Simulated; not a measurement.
# NH3SO2: results and run times by method

NH3SO2 (SMILES NS(=O)O) has 7 atoms, and is taken here as neutral and with spin multiplicity 3, which need not be its ground state. A run at the PBE0/def2-TZVPD level (190 basis functions) finished in 9.3 s, on 2 threads of an Arm Neoverse V2. Every run below took under ten seconds.

Neighbour distances: S–O 1.47 to 1.66 Å, N–S 1.74 Å, O–H 0.97 Å, N–H 1.02 Å. Single point, computed with an electronic-structure code. Settings: def2-TZVPD (190 functions); unrestricted. PBE0 took 9.3 s on 2 threads of an Arm Neoverse V2. Result: energy −604.74570 hartree.

Another geometry was used too. Neighbour distances: S–O 1.44 to 1.66 Å, N–S 1.72 Å, O–H 0.96 Å, N–H 1.01 Å. Single point, computed with an electronic-structure code. Settings: def2-SVP (75 functions); unrestricted; no search from other starts. r²SCAN-D4 took 2.3 s on 2 threads of an Arm Neoverse V2. Result: energy −604.52520 hartree.

The PBE0/def2-TZVPD run was launched with `dft run input.yaml --threads 2 --pin off --max-ram 4350MiB --events-out events.jsonl --progress --plain --runs-dir runs`.

Each time is the wall time of a single run on a host shared with other jobs, which makes it rough. The program was a development build of December 2026, and later builds may differ in speed. Unless noted, its times include a search for a lower state from other starts. The results hold for the settings shown, and need not be converged.
